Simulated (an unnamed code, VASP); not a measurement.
# Timings for BaB4: PBE and r²SCAN

The system is a crystal of composition BaB4. A run at the r²SCAN level (5 atoms, 7×7×7 k mesh) needed 5.4 min in VASP, with 1 MPI rank on an Intel Xeon (Emerald Rapids).

Starting cell: 5 atoms, space group I4/mmm, edges of 5.566 Å, angles of 139°, 139° and 59.4°, 14.71 Å³ per atom. Relaxation of cell and atoms, computed with the unnamed code. Settings: plane waves to 420 eV with PAW; an 8×8×8 k mesh; no spin polarisation; PBE. Result: relaxed volume 11.73 Å³/atom, no gap.

Another cell: 5 atoms, space group I4/mmm, edges of 3.772, 3.772 and 5.206 Å, angles of 68.8°, 68.8° and 90°, 12.72 Å³ per atom. Single point with forces, stress and fields on a grid, run with VASP 6.6.1. Settings: plane waves to 550 eV with PAW (B, Ba_sv); a 7×7×7 k mesh; no spin polarisation. r²SCAN took 5.4 min with 1 MPI rank on an Intel Xeon (Emerald Rapids). Result: no gap, pressure −8.5 GPa, largest force 1.687 eV/Å.

The forces show that the atoms are well away from equilibrium. The time of r²SCAN includes a first step with PBE, which took 71 s.

Each step of the r²SCAN run was launched with `mpirun -np 1 vasp_std > vasp.out`.

Times are wall-clock times, each measured once on a shared host, where other jobs can slow it. The unnamed code was a development build of December 2026. The results hold for the settings shown, and need not be converged.
